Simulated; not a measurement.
# How long does PBE0 take for W3O6?

W3O6 has 9 atoms, and is taken here as neutral and with spin multiplicity 1. A run at the PBE0-D4/def2-TZVP level (306 basis functions) finished in 12 s, on 4 threads of an Arm Neoverse V2.

Neighbour distances: W–W 2.61 to 3.26 Å, W–O 1.70 to 1.98 Å. Single points, computed with an electronic-structure code. Settings: def2-TZVP (306 functions); no search from other starts; core potential. Each one ran with 4 threads of an Arm Neoverse V2.
- PBE-D4 (started from an earlier run): 6.0 s; energy −652.88475 hartree, HOMO–LUMO gap 0.24 eV
- r²SCAN-D4 (started from an earlier run): 12 s; energy −653.07466 hartree, HOMO–LUMO gap 0.53 eV
- PBE0-D4: 12 s; energy −652.63075 hartree, HOMO–LUMO gap 2.08 eV

No ratio to PBE-D4 is drawn for r²SCAN-D4 or PBE0-D4, because of different settings or a start from an earlier run.

The PBE0-D4 run was launched with `dft run in.yaml --threads 4 --pin off --events-out ev --progress --plain --max-ram 6963MiB`.

Times are wall-clock times, each measured once on a host shared with other jobs, which makes it rough. The program was a development build of December 2026, and later builds may differ in speed. Results belong to these settings; their convergence is not shown here.
